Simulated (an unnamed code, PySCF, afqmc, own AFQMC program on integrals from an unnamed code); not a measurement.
# How long does full CI take for NH?

NH has 2 atoms, and is taken here as neutral and with spin multiplicity 1. A run at the full CI/aug-cc-pVTZ level (69 basis functions) took 23 min in the unnamed code, on one NVIDIA H100 GPU and 5 threads of an AMD EPYC 7R13 (Zen 3).

Neighbour distances: N–H 1.04 Å. The geometry need not be a minimum. Single points, run with the unnamed code. Settings: aug-cc-pVTZ (69 functions).

| Method | Energy (hartree) | Correlation energy (hartree) | Dipole (D) | Wall time | Hardware | Notes |
| --- | --- | --- | --- | --- | --- | --- |
| BLYP | −55.21044 | – | – | 2.1 s | 1 thread, AMD EPYC 7R13 (Zen 3) | unrestricted |
| PBE | −55.15125 | – | – | 2.0 s | 1 thread, AMD EPYC 7R13 (Zen 3) | unrestricted |
| r²SCAN | −55.19603 | – | 1.51 | 3.7 s | 1 thread, AMD EPYC 7R13 (Zen 3) | unrestricted; also forces |
| HF | −54.95186 | – | – | 0.34 s | 1 thread, AMD EPYC 7R13 (Zen 3) | unrestricted |
| B3LYP | −55.22536 | – | – | 1.6 s | 1 thread, AMD EPYC 7R13 (Zen 3) | unrestricted |
| r²SCANh | −55.19423 | – | – | 4.1 s | 1 thread, AMD EPYC 7R13 (Zen 3) | unrestricted |
| ωB97M-V | −55.19259 | – | 1.53 | 4.8 s | 1 thread, AMD EPYC 7R13 (Zen 3) | unrestricted; also forces |
| B2PLYP | −55.17984 | – | – | 1.8 s | 1 thread, AMD EPYC 7R13 (Zen 3) | 1 frozen orbital; unrestricted |
| RPA@PBE | −55.22153 | −0.27754 | – | 2.3 s | 1 thread, AMD EPYC 7R13 (Zen 3) | 1 frozen orbital; unrestricted |
| SC-NEVPT2(2,2) | −55.06544 | – | – | 1.5 s | 1 × NVIDIA H100 + 5 threads, AMD EPYC 7R13 (Zen 3) | frozen core |
| CCSD(T) | −55.07549 | −0.19892 | – | 3.1 s | 1 thread, AMD EPYC 7R13 (Zen 3) | 1 frozen orbital; also forces |
| full CI | −55.08623 | – | – | 23 min | 1 × NVIDIA H100 + 5 threads, AMD EPYC 7R13 (Zen 3) | 1 frozen orbital |

No ratio to PBE is drawn for the higher levels, because of different hardware or settings or searches for a lower state. ⟨S²⟩ of the unrestricted determinant reaches 1.01, against 0.00 for a pure spin state.

Neighbour distances at the start: N–H 1.04 Å. Geometry optimisations, computed with the unnamed code.

| Method | Basis | Energy (hartree) | Correlation energy (hartree) | Dipole (D) | Wall time | Hardware | Notes |
| --- | --- | --- | --- | --- | --- | --- | --- |
| PBE-D4 | def2-TZVPP (45 functions) | −55.08612 | – | 1.54 | 3.4 s | 1 thread, Intel Xeon at 2.5 GHz (Skylake/Cascade Lake) |  |
| r²SCAN-D4 | def2-TZVPP (45 functions) | −55.11879 | – | 1.58 | 4.7 s | 1 thread, Intel Xeon at 2.5 GHz (Skylake/Cascade Lake) |  |
| B3LYP-D4 | def2-TZVPP (45 functions) | −55.16522 | – | 1.59 | 4.1 s | 1 thread, Intel Xeon at 2.5 GHz (Skylake/Cascade Lake) |  |
| B2PLYP | def2-TZVPP (45 functions) | −55.12033 | – | – | 6.7 s | 1 thread, Intel Xeon at 2.5 GHz (Skylake/Cascade Lake) | 1 frozen orbital |
| MP2 | def2-TZVPP (45 functions) | −55.03381 | −0.15653 | – | 3.1 s | 1 thread, Intel Xeon at 2.5 GHz (Skylake/Cascade Lake) | 1 frozen orbital |
| CCSD(T) | cc-pV(T+d)Z | −55.06963 | −0.19528 | – | 8.2 s | 2 threads, Intel Xeon at 2.5 GHz (Skylake/Cascade Lake) | 1 frozen orbital |

No ratio to PBE-D4/def2-TZVPP is drawn for the higher levels, because of different hardware or settings or possibly different numbers of steps. A busy host probably lengthened the run of B3LYP-D4/def2-TZVPP.

Another geometry was used too. Neighbour distances: N–H 1.09 Å. Single points, computed with PySCF 2.14.0. Settings: def2-TZVPPD (54 functions). Each one ran with 1 thread of an Arm Neoverse V1.

| Method | Energy (hartree) | Correlation energy (hartree) | HOMO–LUMO gap (eV) | Dipole (D) | Notes |
| --- | --- | --- | --- | --- | --- |
| M06-L | −55.14938 | – | 0.24 | 1.45 |  |
| B3LYP | −55.16429 | – | 1.94 | 1.47 |  |
| B2PLYP | −55.11948 | – | – | – | 1 frozen orbital |
| CCSD(T) | −55.07138 | −0.19746 | – | – | 1 frozen orbital |
| CCSDT(Q) | −55.08255 | −0.20863 | – | – | 1 frozen orbital |

CCSDT(Q) lies 11.17 millihartree below CCSD(T).

Neighbour distances: N–H 1.04 Å. The geometry need not be a minimum. Single points, run with afqmc (an in-house AFQMC program). Settings: cc-pVDZ (19 functions); 6 correlated electrons; integrals made beforehand.

| Method | Energy (hartree) | Hardware | Notes |
| --- | --- | --- | --- |
| AFQMC/HF | −55.02648 | 1 thread, Intel Xeon 6975P-C (Granite Rapids) | phaseless, with the HF trial state; statistical error 2.13 millihartree |
| AFQMC/HF | −55.02624 | 1 × NVIDIA H100 + 2 threads, AMD EPYC 7R13 (Zen 3) | phaseless, with the HF trial state; statistical error 0.84 millihartree |

The full CI/aug-cc-pVTZ run was launched with `dft run in.yaml --threads 5 --pin off --events-out ev --progress --plain --max-ram 130560MiB --backend cuda --devices 0, --max-vram 75GiB`.

Times are wall-clock times, each measured once on a shared host, where other jobs can slow it. Other jobs may have used the GPU too. The unnamed code was a development build of December 2026, and later builds may differ in speed. Unless noted, its times include a search for a lower state from other starts. Results belong to these settings; their convergence is not shown here.
